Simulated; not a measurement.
How long does r²SCAN take for C3H7FGe?

C3H7FGe has 12 atoms, and is taken here as neutral and with spin multiplicity 1. A run at the r²SCAN-D4/def2-SVP level (123 basis functions) needed 5.7 s, on 2 threads of an Intel Xeon at 2.5 GHz (Skylake/Cascade Lake).

Neighbour distances: Ge–F 1.82 Å, C–C 1.33 to 1.49 Å, Ge–H 1.67 Å, C–H 1.08 to 1.09 Å. No bond of normal length joins C3H6 and GeHF, which come within 2.67 Å. Single points, computed with an electronic-structure code. Each run used 2 threads of an Intel Xeon at 2.5 GHz (Skylake/Cascade Lake).

Method     Basis                     Energy (hartree)  Wall time  Notes
r²SCAN-D4  def2-SVP (123 functions)  −2294.81016       5.7 s      no search from other starts
HF         STO-3G (45 functions)     −2265.96846       1.5 s

No ratio is drawn from the two times, since the runs differ in settings.

The r²SCAN-D4/def2-SVP run was launched with:
    dft run input.yaml --threads 2 --pin off --max-ram 4350MiB --events-out events.jsonl --progress --plain --runs-dir runs

Each time is the wall time of a single run on a host shared with other jobs, which makes it rough. The program was a development build of December 2026, and later builds may differ in speed. Unless noted, its times include a search for a lower state from other starts. Results belong to these settings; their convergence is not shown here.
